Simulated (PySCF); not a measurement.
# What ωB97X-D and PBE0 cost for C8H13FO

C8H13FO (SMILES COC1(F)CC2(CCC2)C1) has 23 atoms, and is taken here as neutral and with spin multiplicity 1. An NMR calculation at the PBE0/pcSseg-1 level (235 basis functions) needed 65 s in PySCF, on 1 thread of an Intel Xeon Platinum 8375C (Ice Lake).

Neighbour distances: C–F 1.38 Å, C–O 1.36 to 1.41 Å, C–C 1.52 to 1.55 Å, C–H 1.10 to 1.11 Å. NMR calculations, computed with PySCF 2.14.0 (with in-house routines). Settings: pcSseg-1 (235 functions); density fitting. Hardware for each run: 1 thread of an Intel Xeon Platinum 8375C (Ice Lake).

| Method | Mean C shielding (ppm) | Mean H shielding (ppm) | HOMO–LUMO gap (eV) | Wall time | Notes |
| --- | --- | --- | --- | --- | --- |
| PBE0 | 137.1 | 29.01 | 9.30 | 65 s | also field gradients and fields on a grid |
| ωB97X-D | 137.4 | 29.15 | 13.02 | 61 s |  |

No cost ratio is given, since the runs differ in settings.

Each time is the wall time of a single run on a host shared with other jobs, which makes it rough. Results belong to these settings; their convergence is not shown here.
